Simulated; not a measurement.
The cost of calculations on CH2ClSn

CH2ClSn has 5 atoms, and is taken here as neutral and with spin multiplicity 2. A run at the CCSD(T)/def2-SVP level (68 basis functions) took 14 s, on 1 thread of an Intel Xeon Platinum 8259CL (Cascade Lake). Every run below took under a minute.

Neighbour distances: Sn–Cl 2.85 Å, Sn–C 2.29 Å, C–Cl 1.88 Å, C–H 1.10 Å. Single points, run with an electronic-structure code. Settings: unrestricted; core potential. Each one ran with 1 thread of an Intel Xeon Platinum 8259CL (Cascade Lake).

Method   Basis                       Energy (hartree)  Correlation energy (hartree)  Dipole (D)  Wall time  Notes
PBE0     def2-TZVPD (157 functions)  −713.61018        –                             1.53        16 s       also forces
MP2      def2-TZVPP (151 functions)  −712.53561        −0.65145                      –           23 s       10 frozen orbitals
CCSD(T)  def2-SVP (68 functions)     −712.07219        −0.39775                      –           14 s       10 frozen orbitals

No ratio to PBE0/def2-TZVPD is drawn for MP2/def2-TZVPP or CCSD(T)/def2-SVP, since the runs differ in settings.

Another geometry was used too. Neighbour distances: Sn–Cl 2.61 Å, Sn–C 2.27 Å, C–Cl 1.80 Å, C–H 1.09 Å. Single point, computed with an electronic-structure code. Settings: def2-SVP (68 functions); unrestricted; no search from other starts; core potential. r²SCAN-D4 took 3.6 s on 1 thread of an Intel Xeon Platinum 8259CL (Cascade Lake). Result: energy −713.61757 hartree.

The CCSD(T)/def2-SVP run was launched with:
    dft run input.yaml --threads 1 --pin off --max-ram 2610MiB --events-out events.jsonl --progress --plain --runs-dir runs

Times are wall-clock times, each measured once on a host shared with other jobs, which makes it rough. The times of the program are those of a development build of December 2026. Unless noted, its times include a search for a lower state from other starts. Results belong to these settings; their convergence is not shown here.
